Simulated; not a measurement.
How long does r²SCAN take for CH2FLiOTe?

CH2FLiOTe has 7 atoms, and is taken here as neutral and with spin multiplicity 1. A run at the r²SCAN-D4/def2-SVP level (87 basis functions) finished in 5.4 s, on 1 thread of an Intel Xeon at 2.5 GHz (Skylake/Cascade Lake). Every run below took under ten seconds.

Neighbour distances include: Te–F 1.98 Å, C–Te 2.09 Å, Li–Te 2.63 Å, C–O 1.20 Å. Single points, computed with an electronic-structure code. Each one ran with 1 thread of an Intel Xeon at 2.5 GHz (Skylake/Cascade Lake).

Method     Basis                    Energy (hartree)  Wall time  Notes
r²SCAN-D4  def2-SVP (87 functions)  −489.65015        5.4 s      no search from other starts; core potential
HF         STO-3G (49 functions)    −6764.83984       2.0 s

No cost ratio is given, since the runs differ in settings.

The r²SCAN-D4/def2-SVP run was launched with:
    dft run input.yaml --threads 1 --pin off --max-ram 2610MiB --events-out events.jsonl --progress --plain --runs-dir runs

Times are wall-clock times, each measured once on a host shared with other jobs, which makes it rough. The program was a development build of December 2026, and later builds may differ in speed. Unless noted, its times include a search for a lower state from other starts. Results belong to these settings; their convergence is not shown here.
